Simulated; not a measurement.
# What LDA and CCSD(T) cost for CH4N2OSi

CH4N2OSi (SMILES N=C1O[SiH]1N) has 9 atoms, and is taken here as neutral and with spin multiplicity 1. A run at the CCSD(T)/def2-TZVPP level (222 basis functions) took 2.3 min, on 2 threads of an Arm Neoverse V1.

Neighbour distances include: Si–O 1.69 Å, Si–N 1.68 Å, Si–C 1.79 Å, C–O 1.42 Å. Single points, computed with an electronic-structure code. Each one ran with 2 threads of an Arm Neoverse V1.

| Method | Basis | Energy (hartree) | Correlation energy (hartree) | HOMO–LUMO gap (eV) | Dipole (D) | Wall time | Notes |
| --- | --- | --- | --- | --- | --- | --- | --- |
| LDA | def2-TZVPP (222 functions) | −511.91690 | – | 4.54 | – | 1.6 s |  |
| revPBE-D4 | def2-TZVPP (222 functions) | −514.74742 | – | 4.69 | – | 2.7 s |  |
| B97M-V | def2-TZVPP (222 functions) | −514.73864 | – | 5.27 | – | 12 s |  |
| r²SCAN-D4 | def2-TZVPP (222 functions) | −514.71127 | – | 5.15 | 3.96 | 6.5 s | also forces |
| HSE06-D4 | def2-TZVPP (222 functions) | −514.46454 | – | 6.18 | – | 4.2 s |  |
| PBE0-D4 | def2-TZVPP (222 functions) | −514.48208 | – | 6.96 | – | 3.6 s |  |
| ωB97X-V | def2-TZVPP (222 functions) | −514.73133 | – | 11.46 | – | 11 s |  |
| B2PLYP | def2-TZVPP (222 functions) | −514.56890 | – | – | – | 7.5 s | 9 frozen orbitals |
| MP2 | def2-QZVPP (418 functions) | −514.00764 | −0.98351 | – | – | 26 s | 9 frozen orbitals |
| RPA@PBE | def2-TZVPP (222 functions) | −514.38327 | −1.44298 | – | – | 6.5 s | 9 frozen orbitals |
| CCSD(T) | def2-TZVPP (222 functions) | −513.98131 | −0.97705 | – | – | 2.3 min | 9 frozen orbitals |

At the same numerical settings on the same kind of machine, B2PLYP/def2-TZVPP took about 4.6 times as long as LDA/def2-TZVPP, RPA@PBE/def2-TZVPP about 3.9 times and CCSD(T)/def2-TZVPP about 84 times. No ratio to LDA/def2-TZVPP is drawn for r²SCAN-D4/def2-TZVPP or MP2/def2-QZVPP, since the runs differ in settings.

The CCSD(T)/def2-TZVPP run was launched with `dft run in.yaml --threads 2 --pin off --events-out ev --progress --plain --max-ram 4352MiB`.

Times are wall-clock times, each measured once on a host shared with other jobs, which makes it rough. The program was a development build of December 2026, and later builds may differ in speed. Unless noted, its times include a search for a lower state from other starts. Results belong to these settings; their convergence is not shown here.
